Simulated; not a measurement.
# How long does MP2 take for Sn3H2O7?

Sn3H2O7 has 12 atoms, and is taken here as neutral and with spin multiplicity 1. A run at the MP2/def2-SVP level (186 basis functions) needed 5.5 s, on 4 threads of an AMD EPYC 7B13 (Zen 3), building on an earlier run. Every run below took under a minute.

Neighbour distances: Sn–Sn 3.37 Å, Sn–O 1.97 to 2.49 Å, O–O 1.42 to 1.47 Å, O–H 0.97 Å. Single points, run with an electronic-structure code. Settings: no search from other starts. Each one ran with 4 threads of an AMD EPYC 7B13 (Zen 3).

| Method | Basis | Energy (hartree) | Correlation energy (hartree) | HOMO–LUMO gap (eV) | Dipole (D) | Wall time | Notes |
| --- | --- | --- | --- | --- | --- | --- | --- |
| PBE-D4 | def2-TZVP (379 functions) | −1170.39724 | – | 2.54 | 4.08 | 8.0 s | core potential; started from an earlier run; also forces |
| r²SCAN-D4 | def2-TZVP (379 functions) | −1170.89366 | – | 3.03 | – | 12 s | core potential; started from an earlier run |
| HF | STO-3G (118 functions) | −18407.98785 | – | 9.97 | – | 3.2 s |  |
| HSE06-D4 | def2-TZVP (379 functions) | −1170.32285 | – | 3.99 | – | 16 s | core potential; started from an earlier run |
| PBE0-D4 | def2-TZVP (379 functions) | −1170.35023 | – | 4.74 | – | 19 s | core potential; started from an earlier run |
| ωB97M-V | def2-TZVP (379 functions) | −1170.61805 | – | 8.53 | – | 33 s | core potential; started from an earlier run |
| MP2 | def2-SVP (186 functions) | −1166.30153 | −1.61356 | – | – | 5.5 s | 19 frozen orbitals; core potential; started from an earlier run |

No ratio to PBE-D4/def2-TZVP is drawn for the higher levels, since the runs differ in settings.

The MP2/def2-SVP run was launched with `dft run in.yaml --threads 4 --pin off --events-out ev --progress --plain --max-ram 6963MiB`.

Times are wall-clock times, each measured once on a host shared with other jobs, which makes it rough. The times of the program are those of a development build of December 2026. Results belong to these settings; their convergence is not shown here.
